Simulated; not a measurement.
# What PBE and r²SCAN cost for CdAl2Pb4

The system is a crystal of composition CdAl2Pb4. A run at the r²SCAN level (7 atoms, 12×12×2 k mesh) took 52 s, on 1 thread of an Arm Neoverse V1. Every run below took under a minute.

Cell: 7 atoms, space group P-3m1, edges of 3.363, 3.363 and 19.967 Å, angles of 90°, 90° and 120°, 27.94 Å³ per atom. Single points with forces and stress, computed with an electronic-structure code. Settings: no spin polarisation. Each run used 1 thread of an Arm Neoverse V1.

| Method | Basis | k mesh | Gap (eV) | Pressure (GPa) | Largest force (eV/Å) | Wall time |
| --- | --- | --- | --- | --- | --- | --- |
| PBE | PAW, 420 eV | 6×6×1 | none | 0.2 | 0.176 | 4.8 s |
| r²SCAN | PAW, 500 eV | 12×12×2 | none | −1.3 | 0.151 | 52 s |

No cost ratio is given, since the runs differ in settings.

The r²SCAN run was launched with `dft run input.yaml --threads 1 --pin off --max-ram 2560MiB --backend cpu --events-out ev --progress --plain --runs-dir out`.

Times are wall-clock times, each measured once on a host shared with other jobs, which makes it rough. The times of the program are those of a development build of December 2026. Results belong to these settings; their convergence is not shown here.
